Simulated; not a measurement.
# The cost of calculations on C5H12S

C5H12S (SMILES CCSC(C)C) has 18 atoms, and is taken here as neutral and with spin multiplicity 3, which need not be its ground state. A run at the B3LYP/6-31G* level (118 basis functions) needed 45 s, on 1 thread of an Intel Xeon Platinum 8259CL (Cascade Lake).

Neighbour distances: C–S 1.81 to 1.82 Å, C–C 1.52 Å, C–H 1.09 to 1.10 Å. Single points, run with an electronic-structure code. Settings: unrestricted. Hardware for each run: 1 thread of an Intel Xeon Platinum 8259CL (Cascade Lake).

| Method | Basis | Energy (hartree) | Wall time |
| --- | --- | --- | --- |
| HF | 3-21G (82 functions) | −590.57921 | 22 s |
| B3LYP | 6-31G* (118 functions) | −595.75683 | 45 s |

No ratio is drawn from the two times, since the runs differ in settings.

The B3LYP/6-31G* run was launched with `dft run run.yaml --threads 1 --pin off --max-ram 3480MiB --events-out events.jsonl --progress --plain --runs-dir runs`.

Each time is the wall time of a single run on a host shared with other jobs, which makes it rough. The program was a development build of December 2026, and later builds may differ in speed. Unless noted, its times include a search for a lower state from other starts. The results hold for the settings shown, and need not be converged.
